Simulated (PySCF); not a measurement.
# How long does r²SCAN take for C16H16Ce?

C16H16Ce has 33 atoms, and is taken here with a charge of −1 and with spin multiplicity 1. A run at the r²SCAN level (337 basis functions) took 58 s in PySCF, on 8 threads of an Arm Neoverse V1, building on an earlier run. Every run below took under five minutes.

Neighbour distances: Ce–C 2.80 Å, C–C 1.41 Å, C–H 1.09 Å. Single points with forces, run with PySCF 2.14.0. Settings: Ce lcecp-1-SVP with ECP47, C def2-SVP, H def2-SVP (337 functions); density fitting; one f electron in the core, outside the multiplicity; started from an earlier run. Each run used 8 threads of an Arm Neoverse V1.

| Method | Energy (hartree) | HOMO–LUMO gap (eV) | Wall time |
| --- | --- | --- | --- |
| BLYP | −650.85434 | 2.41 | 40 s |
| revPBE | −651.08779 | 2.50 | 38 s |
| TPSS | −651.36285 | 2.49 | 62 s |
| r²SCAN | −650.87663 | 2.71 | 58 s |

No ratio to BLYP is drawn for TPSS or r²SCAN, because of a start from an earlier run.

The r²SCAN run was launched with `OMP_NUM_THREADS=8 python run.py`.

Each time is the wall time of a single run on a shared host, where other jobs can slow it. Results belong to these settings; their convergence is not shown here.
